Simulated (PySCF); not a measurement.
# C5H9N at 2 levels of theory: results, times and hardware

C5H9N (SMILES C=C1CC1CN) has 15 atoms, and is taken here as neutral and with spin multiplicity 1. A TDDFT calculation at the PBE0/def2-SVPD level (192 basis functions) needed 28 s in PySCF, on 1 thread of an Arm Neoverse V1. Every run below took under a minute.

Neighbour distances: C–N 1.46 Å, C–C 1.31 to 1.52 Å, N–H 1.01 to 1.02 Å, C–H 1.08 to 1.10 Å. TDDFT calculations with polarisability, computed with PySCF 2.14.0 (with in-house routines). Settings: def2-SVPD (192 functions); density fitting.
- revPBE (6 singlets and 2 triplets; also fields on a grid): 33 s on 1 thread of an Arm Neoverse V2; lowest singlet excitation 4.64 eV, HOMO–LUMO gap 4.62 eV
- PBE0 (6 singlets and 2 triplets): 28 s on 1 thread of an Arm Neoverse V1; lowest singlet excitation 6.09 eV, HOMO–LUMO gap 7.08 eV

No ratio is drawn from the two times, since the runs differ in hardware and settings.

Times are wall-clock times, each measured once on a shared host, where other jobs can slow it. Results belong to these settings; their convergence is not shown here.
